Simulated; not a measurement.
# How long does r²SCAN take for In7S?

The system is a crystal of composition In7S. A run at the r²SCAN level (16 atoms, 12×12×1 k mesh) finished in 58 s, on 1 thread of an Intel Xeon 6975P-C (Granite Rapids). Every run below took under a minute.

Cell: 16 atoms, space group P-3m1, edges of 3.689, 3.689 and 38.316 Å, angles of 90°, 90° and 120°, 28.23 Å³ per atom. Single points with forces and stress, computed with an electronic-structure code. Settings: no spin polarisation. Hardware for each run: 1 thread of an Intel Xeon 6975P-C (Granite Rapids).
- PBE (plane waves to 420 eV with PAW; 6×6×1 mesh): 11 s; no gap, pressure 0.2 GPa, largest force 0.095 eV/Å
- r²SCAN (plane waves to 500 eV with PAW; 12×12×1 mesh): 58 s; no gap, pressure −1.5 GPa, largest force 0.302 eV/Å

No cost ratio is given, since the runs differ in settings.

The r²SCAN run was launched with `dft run input.yaml --threads 1 --pin off --max-ram 2560MiB --backend cpu --events-out ev --progress --plain --runs-dir out`.

Each time is the wall time of a single run on a host shared with other jobs, which makes it rough. The times of the program are those of a development build of December 2026. Results belong to these settings; their convergence is not shown here.
